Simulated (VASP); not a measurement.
# ScAg5: results and run times by method

The system is a periodic cell of composition ScAg5. A run at the r²SCAN level (6 atoms, 4×4×4 shifted k mesh) finished in 6.6 min in VASP, with 1 MPI rank on an AMD EPYC (Zen 5). Every run below took under ten minutes.

Cell: 6 atoms, space group P1, edges of 5.348, 5.339 and 4.181 Å, angles of 89°, 88.9° and 60.3°, 17.29 Å³ per atom. Single points with forces and stress, run with VASP 6.6.1. Settings: a 4×4×4 shifted k mesh.
- RPBE (plane waves to 500 eV with PAW (Ag, Sc_sv); no spin polarisation): 95 s with 1 MPI rank on an AMD EPYC (Zen 5); no gap, pressure 36.1 GPa, largest force 9.765 eV/Å
- revPBE (plane waves to 500 eV with PAW (Ag, Sc_sv); spin-polarised; also populations): 3.7 min with 1 MPI rank on an Intel Xeon; no gap, pressure 35.0 GPa, largest force 9.722 eV/Å
- r²SCAN (plane waves to 550 eV with PAW (Ag, Sc_sv); no spin polarisation; also fields on a grid): 6.6 min with 1 MPI rank on an AMD EPYC (Zen 5); no gap, pressure 30.0 GPa, largest force 9.604 eV/Å

No ratio to RPBE is drawn for r²SCAN, since the runs differ in settings. The forces show that the atoms are well away from equilibrium. The time of r²SCAN includes a first step with PBE, which took 1.8 min.

Each step of the r²SCAN run was launched with `mpirun -np 1 vasp_std > vasp.out`.

Each time is the wall time of a single run on a shared host, where other jobs can slow it. Results belong to these settings; their convergence is not shown here.
